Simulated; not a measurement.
# The cost of calculations on C2H10Si3

C2H10Si3 (SMILES [SiH3]C1[SiH2]C1[SiH3]) has 15 atoms, and is taken here as neutral and with spin multiplicity 1. A run at the r²SCAN-D4/def2-SVP level (132 basis functions) took 5.4 s, on 2 threads of an Arm Neoverse N1. Every run below took under ten seconds.

Neighbour distances: Si–C 1.88 to 1.89 Å, C–C 1.55 Å, Si–H 1.45 to 1.47 Å, C–H 1.09 Å. Single points, run with an electronic-structure code. Each one ran with 2 threads of an Arm Neoverse N1.

| Method | Basis | Energy (hartree) | Wall time | Notes |
| --- | --- | --- | --- | --- |
| r²SCAN-D4 | def2-SVP (132 functions) | −950.19389 | 5.4 s | no search from other starts |
| HF | STO-3G (47 functions) | −937.40912 | 0.42 s |  |

No ratio is drawn from the two times, since the runs differ in settings.

The r²SCAN-D4/def2-SVP run was launched with `dft run input.yaml --threads 2 --pin off --max-ram 4350MiB --events-out events.jsonl --progress --plain --runs-dir runs`.

Times are wall-clock times, each measured once on a host shared with other jobs, which makes it rough. The times of the program are those of a development build of December 2026. Unless noted, its times include a search for a lower state from other starts. The results hold for the settings shown, and need not be converged.
